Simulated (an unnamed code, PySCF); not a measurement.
# Timings for C5H8Si: PBE, CCSD(T) and more

C5H8Si (SMILES C[SiH]1C=CC=C1) has 14 atoms, and is taken here as neutral and with spin multiplicity 1. A run at the CCSD(T)/def2-SVP level (128 basis functions) finished in 12 s in the unnamed code, on 2 threads of an Intel Xeon 6975P-C (Granite Rapids).

Neighbour distances: Si–C 1.89 Å, C–C 1.35 to 1.49 Å, Si–H 1.50 Å, C–H 1.09 to 1.10 Å. Single points, run with the unnamed code. Each run used 2 threads of an Intel Xeon 6975P-C (Granite Rapids).

| Method | Basis | Energy (hartree) | Correlation energy (hartree) | HOMO–LUMO gap (eV) | Dipole (D) | Wall time | Notes |
| --- | --- | --- | --- | --- | --- | --- | --- |
| PBE0 | def2-SVPD (188 functions) | −484.22841 | – | 5.20 | 0.57 | 5.4 s | also forces |
| MP2 | def2-TZVPP (309 functions) | −483.91674 | −0.92839 | – | – | 11 s | 10 frozen orbitals |
| CCSD(T) | def2-SVP (128 functions) | −483.52675 | −0.85483 | – | – | 12 s | 10 frozen orbitals |

No ratio to PBE0/def2-SVPD is drawn for MP2/def2-TZVPP or CCSD(T)/def2-SVP, since the runs differ in settings.

Another geometry was used too. Neighbour distances: Si–C 1.88 Å, C–C 1.35 to 1.48 Å, Si–H 1.50 Å, C–H 1.09 to 1.10 Å. NMR calculations, run with PySCF 2.14.0 (with in-house routines). Settings: pcSseg-1 (149 functions); density fitting. Each one ran with 1 thread of an Arm Neoverse V1.

| Method | Mean C shielding (ppm) | Mean H shielding (ppm) | HOMO–LUMO gap (eV) |
| --- | --- | --- | --- |
| PBE | 65.2 | 27.12 | 3.33 |
| B3LYP | 62.7 | 27.39 | 4.83 |

Another geometry was used too. Neighbour distances: Si–C 1.89 to 1.90 Å, C–C 1.34 to 1.46 Å, Si–H 1.47 Å, C–H 1.08 to 1.09 Å. Single point, computed with the unnamed code. Settings: def2-SVP (128 functions); no search from other starts. r²SCAN-D4 took 1.6 s on 2 threads of an Intel Xeon 6975P-C (Granite Rapids). Result: energy −484.42790 hartree, HOMO–LUMO gap 3.58 eV.

The CCSD(T)/def2-SVP run was launched with `dft run input.yaml --threads 2 --pin off --max-ram 5220MiB --events-out events.jsonl --progress --plain --runs-dir runs`.

Times are wall-clock times, each measured once on a shared host, where other jobs can slow it. The times of the unnamed code are those of a development build of December 2026. Unless noted, its times include a search for a lower state from other starts. Results belong to these settings; their convergence is not shown here.
